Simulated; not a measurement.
# SrLaGaO4 at 5 levels of theory: results, times and hardware

The system is a crystal of composition SrLaGaO4. A run at the HSE06 level (7 atoms, 6×6×6 k mesh) finished in 3.9 min, on one NVIDIA H100 GPU and 2 threads of an AMD EPYC 7R13 (Zen 3).

Cell: 7 atoms, space group I4mm, edges of 6.850 Å, angles of 147.4°, 147.4° and 46.8°, 13.30 Å³ per atom. Single points with forces and stress, computed with an electronic-structure code. Settings: no spin polarisation.

| Method | Basis | k mesh | Gap (eV) | Pressure (GPa) | Largest force (eV/Å) | Wall time | Hardware | Notes |
| --- | --- | --- | --- | --- | --- | --- | --- | --- |
| PBE | PAW, 420 eV | 10×10×10 | 3.31 | 3.8 | 0.282 | 22 s | 2 threads, AMD EPYC 7R13 (Zen 3) | also bands on a path |
| r²SCAN | PAW, 500 eV | 8×8×8 | 3.75 | 0.0 | 0.001 | 22 s | 2 threads, Arm Neoverse V2 |  |
| HSE06 | PAW, 420 eV | 6×6×6 | 4.82 | −0.9 | 0.093 | 3.9 min | 1 × NVIDIA H100 + 2 threads, AMD EPYC 7R13 (Zen 3) | also bands on a path |
| PBE0 | PAW, 420 eV | 6×6×6 | 5.56 | −0.9 | 0.085 | 2.3 min | 1 × NVIDIA H100 + 2 threads, AMD EPYC 7R13 (Zen 3) | also bands on a path |

No ratio to PBE is drawn for r²SCAN, HSE06 or PBE0, since the runs differ in hardware and settings.

Starting cell: 7 atoms, space group I4mm, edges of 6.883 Å, angles of 147.1°, 147.1° and 47.1°, 13.65 Å³ per atom. Relaxations of cell and atoms, run with an electronic-structure code. Settings: an 8×8×8 k mesh; no spin polarisation. Each run used 2 threads of an AMD EPYC 7R13 (Zen 3).

| Method | Basis | Relaxed volume (Å³/atom) | Gap (eV) | Wall time |
| --- | --- | --- | --- | --- |
| LDA | PAW, 420 eV | 12.74 | 3.18 | 93 s |
| r²SCAN | PAW, 500 eV | 13.30 | 3.75 | 2.5 min |

No ratio is drawn from the two times, since the runs differ in settings.

The r²SCAN (relaxation) run was launched with `dft run input.yaml --threads 2 --pin off --max-ram 29491MiB --backend cpu --events-out ev --progress --plain --runs-dir out`.

Each time is the wall time of a single run on a host shared with other jobs, which makes it rough. Other jobs may have used the GPU too. The times of the program are those of a development build of December 2026. Gaps are read on the k mesh, which can miss the band edges. Results belong to these settings; their convergence is not shown here.
